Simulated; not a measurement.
# The cost of calculations on BaPt4I

The system is a crystal of composition BaPt4I. A run at the r²SCAN level (6 atoms, 6×6×6 k mesh) needed 65 s, on 1 thread of an Arm Neoverse V2.

Cell: 6 atoms, space group P4mm, edges of 5.027, 5.027 and 6.289 Å, angles of 90°, 26.49 Å³ per atom. Single points with forces and stress, run with an electronic-structure code. Settings: a 6×6×6 k mesh; no spin polarisation. Hardware for each run: 1 thread of an Arm Neoverse V2.
- PBE (plane waves to 420 eV with PAW; also bands on a path, DOS, Bader charges and populations): 3.9 min; no gap, pressure 0.0 GPa, largest force 0.001 eV/Å
- r²SCAN (plane waves to 500 eV with PAW): 65 s; no gap, pressure −2.0 GPa, largest force 0.167 eV/Å

No ratio is drawn from the two times, since the runs differ in settings.

The r²SCAN run was launched with `dft run input.yaml --threads 1 --pin off --max-ram 2560MiB --backend cpu --events-out ev --progress --plain --runs-dir out`.

Times are wall-clock times, each measured once on a host shared with other jobs, which makes it rough. The times of the program are those of a development build of December 2026. The results hold for the settings shown, and need not be converged.
